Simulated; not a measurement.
# How long does CCSD(T) take for C6H22Si6?

C6H22Si6 has 34 atoms, and is taken here as neutral and with spin multiplicity 1. A run at the CCSD(T)/def2-SVP level (302 basis functions) took 20 s, on one NVIDIA H100 GPU and 2 threads of an AMD EPYC 7R13 (Zen 3), building on an earlier run. Every run below took under a minute.

Neighbour distances: Si–C 1.90 Å, Si–H 1.51 Å, C–H 1.11 Å. Single points, run with an electronic-structure code. Settings: no search from other starts; started from an earlier run. Each one ran with one NVIDIA H100 GPU and 2 threads of an AMD EPYC 7R13 (Zen 3).

| Method | Basis | Energy (hartree) | Correlation energy (hartree) | HOMO–LUMO gap (eV) | Dipole (D) | Wall time | Notes |
| --- | --- | --- | --- | --- | --- | --- | --- |
| PBE-D4 | def2-SVP (302 functions) | −1977.00151 | – | 6.30 | – | 5.5 s |  |
| r²SCAN-D4 | def2-TZVP (540 functions) | −1978.79849 | – | 6.68 | 1.94 | 8.5 s | density fitting; also forces |
| PBE0-D4 | def2-SVP (302 functions) | −1977.24216 | – | 8.31 | – | 7.5 s |  |
| MP2 | def2-TZVP (540 functions) | −1975.58233 | −1.71976 | – | – | 7.5 s | 36 frozen orbitals |
| RPA@PBE | def2-TZVP (540 functions) | −1976.74159 | −3.03448 | – | – | 11 s | 36 frozen orbitals |
| CCSD(T) | def2-SVP (302 functions) | −1974.66022 | −1.66290 | – | – | 20 s | 36 frozen orbitals |

No ratio to PBE-D4/def2-SVP is drawn for the higher levels, because of different settings or a start from an earlier run.

Another geometry was used too. Neighbour distances: Si–C 1.73 to 2.05 Å, Si–H 1.39 to 1.68 Å, C–H 0.94 to 1.17 Å. The geometry need not be a minimum. Single point, run with an electronic-structure code. Settings: STO-3G (106 functions); no search from other starts; density fitting. PBE0-DH (36 frozen orbitals) took 6.0 s on one NVIDIA H100 GPU and 2 threads of an AMD EPYC 7R13 (Zen 3). Result: energy −1954.68958 hartree.

The CCSD(T)/def2-SVP run was launched with `dft run in.yaml --threads 2 --pin off --events-out ev --progress --plain --max-ram 32768MiB --backend cuda --devices 0, --max-vram 18GiB`.

Times are wall-clock times, each measured once on a shared host, where other jobs can slow it. Other jobs may have used the GPU too. The program was a development build of December 2026, and later builds may differ in speed. The results hold for the settings shown, and need not be converged.
